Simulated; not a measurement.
# Timings for CCl4: HF and r²SCAN

CCl4 has 5 atoms, and is taken here as neutral and with spin multiplicity 1. A run at the r²SCAN-D4/def2-SVP level (86 basis functions) needed 7.5 s, on 1 thread of an AMD EPYC (Zen 3).

Neighbour distances: Cl–Cl 2.33 Å, C–Cl 1.61 Å. Single points, run with an electronic-structure code. Each one ran with 1 thread of an AMD EPYC (Zen 3).

| Method | Basis | Energy (hartree) | Wall time | Notes |
| --- | --- | --- | --- | --- |
| r²SCAN-D4 | def2-SVP (86 functions) | −1877.94202 | 7.5 s | no search from other starts |
| HF | STO-3G (41 functions) | −1855.25798 | 3.6 s |  |

No ratio is drawn from the two times, since the runs differ in settings. A busy host probably lengthened the runs of r²SCAN-D4/def2-SVP and HF/STO-3G.

The r²SCAN-D4/def2-SVP run was launched with `dft run input.yaml --threads 1 --pin off --max-ram 2610MiB --events-out events.jsonl --progress --plain --runs-dir runs`.

Times are wall-clock times, each measured once on a shared host, where other jobs can slow it. The times of the program are those of a development build of December 2026. Unless noted, its times include a search for a lower state from other starts. The results hold for the settings shown, and need not be converged.
